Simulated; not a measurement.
# The cost of calculations on C4H4BNO3

C4H4BNO3 (SMILES N#CC12[BH2-][O+]1C(=O)OC2) has 13 atoms, and is taken here as neutral and with spin multiplicity 1. A run at the r²SCAN-D4/def2-SVP level (146 basis functions) finished in 9.0 s, on 2 threads of an Intel Xeon at 2.5 GHz (Skylake/Cascade Lake). Every run below took under ten seconds.

Neighbour distances include: C–O 1.18 to 1.45 Å, C–N 1.14 Å, B–O 1.60 Å, C–C 1.43 to 1.53 Å. Single points, run with an electronic-structure code. Each run used 2 threads of an Intel Xeon at 2.5 GHz (Skylake/Cascade Lake).

| Method | Basis | Energy (hartree) | HOMO–LUMO gap (eV) | Wall time | Notes |
| --- | --- | --- | --- | --- | --- |
| r²SCAN-D4 | def2-SVP (146 functions) | −459.45577 | 5.91 | 9.0 s | no search from other starts |
| HF | STO-3G (49 functions) | −451.57476 | – | 2.3 s |  |

No ratio is drawn from the two times, since the runs differ in settings.

The r²SCAN-D4/def2-SVP run was launched with `dft run input.yaml --threads 2 --pin off --max-ram 5220MiB --events-out events.jsonl --progress --plain --runs-dir runs`.

Times are wall-clock times, each measured once on a host shared with other jobs, which makes it rough. The program was a development build of December 2026, and later builds may differ in speed. Unless noted, its times include a search for a lower state from other starts. The results hold for the settings shown, and need not be converged.
